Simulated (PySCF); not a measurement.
# The cost of calculations on C6H9F

C6H9F (SMILES C=C(C)C=CCF) has 16 atoms, and is taken here as neutral and with spin multiplicity 1. An NMR calculation at the PBE0/pcSseg-1 level (164 basis functions) took 19 s in PySCF, on 1 thread of an Arm Neoverse V1. Every run below took under a minute.

Neighbour distances: C–F 1.37 Å, C–C 1.34 to 1.50 Å, C–H 1.09 to 1.11 Å. NMR calculations, run with PySCF 2.14.0 (with in-house routines). Settings: pcSseg-1 (164 functions); density fitting. Hardware for each run: 1 thread of an Arm Neoverse V1.
- B97-2: 18 s; mean C shielding 76.1 ppm, mean H shielding 27.10 ppm, HOMO–LUMO gap 5.45 eV
- PBE0 (continuum solvent, methanol): 19 s; mean C shielding 74.2 ppm, mean H shielding 26.79 ppm, HOMO–LUMO gap 5.73 eV

No cost ratio is given, since the runs differ in settings.

Each time is the wall time of a single run on a shared host, where other jobs can slow it. Results belong to these settings; their convergence is not shown here.
